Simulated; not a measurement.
# C2H2AlO: results and run times by method

C2H2AlO (SMILES C=[C][O][Al]) has 6 atoms, and is taken here as neutral and with spin multiplicity 2. A run at the CCSD(T)/def2-SVP level (70 basis functions) took 19 s, on 1 thread of an Intel Xeon at 2.5 GHz (Skylake/Cascade Lake). Every run below took under a minute.

Neighbour distances: Al–O 1.74 Å, C–O 1.29 Å, C–C 1.33 Å, C–H 1.09 to 1.10 Å. Single points, computed with an electronic-structure code. Settings: unrestricted. Each one ran with 1 thread of an Intel Xeon at 2.5 GHz (Skylake/Cascade Lake).

| Method | Basis | Energy (hartree) | Correlation energy (hartree) | Wall time | Notes |
| --- | --- | --- | --- | --- | --- |
| MP2 | def2-TZVPP (163 functions) | −394.27352 | −0.56451 | 42 s | 8 frozen orbitals |
| CCSD(T) | def2-SVP (70 functions) | −393.95305 | −0.50741 | 19 s | 8 frozen orbitals |

No ratio is drawn from the two times, since the runs differ in settings.

Another geometry was used too. Neighbour distances: Al–O 1.67 Å, C–O 1.31 Å, C–C 1.30 Å, C–H 1.08 to 1.09 Å. Single point, computed with an electronic-structure code. Settings: def2-SVP (70 functions); unrestricted; no search from other starts. r²SCAN-D4 took 9.9 s on 1 thread of an Intel Xeon at 2.5 GHz (Skylake/Cascade Lake). Result: energy −394.69711 hartree.

A busy host probably lengthened the run of r²SCAN-D4.

The CCSD(T)/def2-SVP run was launched with `dft run input.yaml --threads 1 --pin off --max-ram 2610MiB --events-out events.jsonl --progress --plain --runs-dir runs`.

Times are wall-clock times, each measured once on a host shared with other jobs, which makes it rough. The program was a development build of December 2026, and later builds may differ in speed. Unless noted, its times include a search for a lower state from other starts. The results hold for the settings shown, and need not be converged.
